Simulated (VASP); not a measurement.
# FeNiS2 at 3 levels of theory: results, times and hardware

The system is a crystal of composition FeNiS2. A run at the r²SCAN level (4 atoms, 7×7×4 k mesh) needed 27 min in VASP, with 1 MPI rank on an Intel Xeon Platinum 8488C (Sapphire Rapids).

Cell: 4 atoms, space group P-3m1, edges of 3.413, 3.413 and 5.154 Å, angles of 90°, 90° and 120°, 13.00 Å³ per atom. Single points with forces, stress, bands on a path and populations, computed with VASP 6.6.1. Settings: plane waves to 520 eV with PAW (Fe, Ni, S); a 7×7×4 k mesh; spin-polarised. Each run used 1 MPI rank on an Intel Xeon Platinum 8488C (Sapphire Rapids).

| Method | Gap (eV) | Pressure (GPa) | Largest force (eV/Å) | Net moment (μB) | Wall time |
| --- | --- | --- | --- | --- | --- |
| AM05 | none | −8.5 | 0.015 | 0.87 | 5.1 min |
| PBE | none | −0.6 | 0.078 | 0.97 | 6.5 min |
| r²SCAN | none | 3.3 | 1.022 | 1.95 | 27 min |

No ratio to PBE is drawn for r²SCAN, since the runs differ in settings.

The r²SCAN run was launched with `mpirun -np 1 vasp_std > vasp.out`.

Times are wall-clock times, each measured once on a host shared with other jobs, which makes it rough. The results hold for the settings shown, and need not be converged.
